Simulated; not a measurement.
The cost of calculations on InSiH5O3

InSiH5O3 (SMILES [OH][InH][SiH](O)O) has 10 atoms, and is taken here as neutral and with spin multiplicity 1. A run at the r²SCAN-D4/def2-SVP level (111 basis functions) needed 2.5 s, on 2 threads of an Arm Neoverse V1.

Neighbour distances include: In–Si 2.56 Å, In–O 1.96 Å, Si–O 1.63 to 1.64 Å, In–H 1.80 Å. Single points, run with an electronic-structure code. Each one ran with 2 threads of an Arm Neoverse V1.

Method     Basis                     Energy (hartree)  HOMO–LUMO gap (eV)  Wall time  Notes
r²SCAN-D4  def2-SVP (111 functions)  −708.04551        4.42                2.5 s      no search from other starts; core potential
HF         STO-3G (56 functions)     −6192.93657       –                   0.54 s

No cost ratio is given, since the runs differ in settings.

The r²SCAN-D4/def2-SVP run was launched with:
    dft run input.yaml --threads 2 --pin off --max-ram 5220MiB --events-out events.jsonl --progress --plain --runs-dir runs

Times are wall-clock times, each measured once on a host shared with other jobs, which makes it rough. The program was a development build of December 2026, and later builds may differ in speed. Unless noted, its times include a search for a lower state from other starts. Results belong to these settings; their convergence is not shown here.
